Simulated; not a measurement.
C3H12AlNSi at 2 levels of theory: results, times and hardware

C3H12AlNSi (SMILES C[CH]([SiH3])[Al]([CH3])[NH2]) has 18 atoms, and is taken here as neutral and with spin multiplicity 1. A geometry optimisation at the PBE0-D4/6-31G level (86 basis functions) needed 1.9 min, on 1 thread of an Arm Neoverse V2.

Neighbour distances at the start include: Si–C 1.86 Å, Al–N 1.98 Å, Al–C 1.95 to 2.00 Å, C–C 1.51 Å. Geometry optimisations, run with an electronic-structure code. Settings: 6-31G (86 functions).

Method     Energy (hartree)  Dipole (D)  Wall time  Hardware
r²SCAN-D4  −707.97720        1.57        76 s       2 threads, Intel Xeon Platinum 8488C (Sapphire Rapids)
PBE0-D4    −707.69685        1.51        1.9 min    1 thread, Arm Neoverse V2

No ratio is drawn from the two times, since the runs differ in hardware.

The PBE0-D4 run was launched with:
    dft run input.yaml --threads 1 --pin off --max-ram 2048MiB --backend cpu --events-out ev --progress --plain --runs-dir out

Times are wall-clock times, each measured once on a host shared with other jobs, which makes it rough. The program was a development build of December 2026, and later builds may differ in speed. Unless noted, its times include a search for a lower state from other starts. The results hold for the settings shown, and need not be converged.
